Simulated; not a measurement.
# How long does PBE0 take for Ga4Sb4H14?

Ga4Sb4H14 has 22 atoms, and is taken here as neutral and with spin multiplicity 3, which need not be its ground state. A run at the PBE0-D4/def2-TZVP level (476 basis functions) took 16 s, on one NVIDIA H100 GPU and 2 threads of an AMD EPYC 7R13 (Zen 3). Every run below took under a minute.

Neighbour distances: Ga–Sb 2.68 to 2.76 Å, Sb–H 1.72 Å, Ga–H 1.58 Å. Single points, run with an electronic-structure code. Settings: def2-TZVP (476 functions); unrestricted; no search from other starts; density fitting; core potential. Hardware for each run: one NVIDIA H100 GPU and 2 threads of an AMD EPYC 7R13 (Zen 3).

| Method | Energy (hartree) | Wall time | Notes |
| --- | --- | --- | --- |
| PBE-D4 | −8667.60056 | 19 s | started from an earlier run |
| PBE0-D4 | −8667.80517 | 16 s |  |

No cost ratio is given, since the runs differ in settings.

The PBE0-D4 run was launched with `dft run in.yaml --threads 2 --pin off --events-out ev --progress --plain --max-ram 20480MiB --backend cuda --devices 0, --max-vram 18GiB`.

Each time is the wall time of a single run on a host shared with other jobs, which makes it rough. Other jobs may have used the GPU too. The program was a development build of December 2026, and later builds may differ in speed. The results hold for the settings shown, and need not be converged.
